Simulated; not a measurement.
CaB2H8: results and run times by method

The system is a periodic cell of composition CaB2H8. A run at the r²SCAN level (22 atoms, 4×4×7 k mesh) took 55 s, on 1 thread of an Arm Neoverse V2.

Cell: 22 atoms, space group P4_2, edges of 6.806, 6.806 and 4.361 Å, angles of 90°, 9.18 Å³ per atom. Single points with forces, stress, populations and field gradients, computed with an electronic-structure code. Settings: a 4×4×7 k mesh; no spin polarisation. Each run used 1 thread of an Arm Neoverse V2.

Method  Basis        Gap (eV)  Pressure (GPa)  Largest force (eV/Å)  Wall time  Notes
PBE     PAW, 420 eV  5.11      0.1             0.060                 32 s       also fields on a grid
r²SCAN  PAW, 500 eV  5.63      −1.2            0.147                 55 s

No cost ratio is given, since the runs differ in settings.

The r²SCAN run was launched with:
    dft run input.yaml --threads 1 --pin off --max-ram 2560MiB --backend cpu --events-out ev --progress --plain --runs-dir out

Times are wall-clock times, each measured once on a shared host, where other jobs can slow it. The program was a development build of December 2026, and later builds may differ in speed. Gaps are read on the k mesh, which can miss the band edges. Results belong to these settings; their convergence is not shown here.
